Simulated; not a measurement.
# C2H6OZn: results and run times by method

C2H6OZn (SMILES C=[O+][ZnH-][CH3]) has 10 atoms, and is taken here as neutral and with spin multiplicity 1. A run at the r²SCAN-D4/def2-SVP level (103 basis functions) took 1.8 s, on 2 threads of an Arm Neoverse V2.

Neighbour distances include: Zn–O 2.11 Å, Zn–C 2.03 Å, C–O 1.21 Å, Zn–H 1.52 Å. Single points, computed with an electronic-structure code. Each one ran with 2 threads of an Arm Neoverse V2.

| Method | Basis | Energy (hartree) | Wall time | Notes |
| --- | --- | --- | --- | --- |
| r²SCAN-D4 | def2-SVP (103 functions) | −1933.90993 | 1.8 s | no search from other starts |
| HF | STO-3G (39 functions) | −1909.23909 | 1.2 s |  |

No ratio is drawn from the two times, since the runs differ in settings.

The r²SCAN-D4/def2-SVP run was launched with `dft run input.yaml --threads 2 --pin off --max-ram 4350MiB --events-out events.jsonl --progress --plain --runs-dir runs`.

Times are wall-clock times, each measured once on a host shared with other jobs, which makes it rough. The program was a development build of December 2026, and later builds may differ in speed. Unless noted, its times include a search for a lower state from other starts. Results belong to these settings; their convergence is not shown here.
